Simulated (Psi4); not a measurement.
# How long does r²SCAN take for Li2N2H4?

Li2N2H4 has 8 atoms, and is taken here as neutral and with spin multiplicity 3, which need not be its ground state. A run at the r²SCAN/def2-SVPD level (96 basis functions) needed 3.3 min in Psi4, on 1 thread of an Intel Xeon Platinum 8259CL (Cascade Lake). Every run below took under five minutes.

Neighbour distances: Li–N 1.92 Å, Li–Li 2.31 Å, N–H 1.02 Å. Single points, computed with Psi4 1.11. Settings: def2-SVPD (96 functions); unrestricted. Each run used 1 thread of an Intel Xeon Platinum 8259CL (Cascade Lake).
- BLYP: 72 s; energy −126.79199 hartree
- r²SCAN (also forces): 3.3 min; energy −126.74644 hartree

No ratio is drawn from the two times, since the runs differ in settings.

The r²SCAN run was launched with `psi4 -n 1 h4li2n2.inp h4li2n2.out`.

Times are wall-clock times, each measured once on a shared host, where other jobs can slow it. Results belong to these settings; their convergence is not shown here.
